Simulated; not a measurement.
# The cost of calculations on CH6B

CH6B has 8 atoms, and is taken here as neutral and with spin multiplicity 2. A geometry optimisation at the PBE0-D4/def2-TZVP level (98 basis functions) took 13 s, on 4 threads of an AMD EPYC 7B13 (Zen 3). Every run below took under a minute.

Neighbour distances at the start: B–C 1.54 Å, C–H 1.09 to 1.10 Å, B–H 1.20 Å, H–H 0.71 Å. No bond of normal length joins CH4B and H2, which come within 2.39 Å. Geometry optimisation, run with an electronic-structure code. Settings: def2-TZVP (98 functions); unrestricted. PBE0-D4 took 13 s on 4 threads of an AMD EPYC 7B13 (Zen 3). Result: energy −66.40192 hartree, dipole 1.01 D.

Neighbour distances at the start: B–C 1.55 Å, C–H 1.10 to 1.11 Å, B–H 1.21 Å, H–H 0.72 Å. No bond of normal length joins CH4B and H2, which come within 2.39 Å. Geometry optimisation, run with an electronic-structure code. Settings: def2-SVP (58 functions); unrestricted. B3LYP-D4 took 42 s on 1 thread of an Arm Neoverse V1. Result: energy −66.43193 hartree, dipole 0.93 D.

The PBE0-D4/def2-TZVP run was launched with `dft run input.yaml --threads 4 --pin off --max-ram 5120MiB --backend cpu --events-out ev --progress --plain --runs-dir out`.

Each time is the wall time of a single run on a shared host, where other jobs can slow it. The program was a development build of December 2026, and later builds may differ in speed. Unless noted, its times include a search for a lower state from other starts. The results hold for the settings shown, and need not be converged.
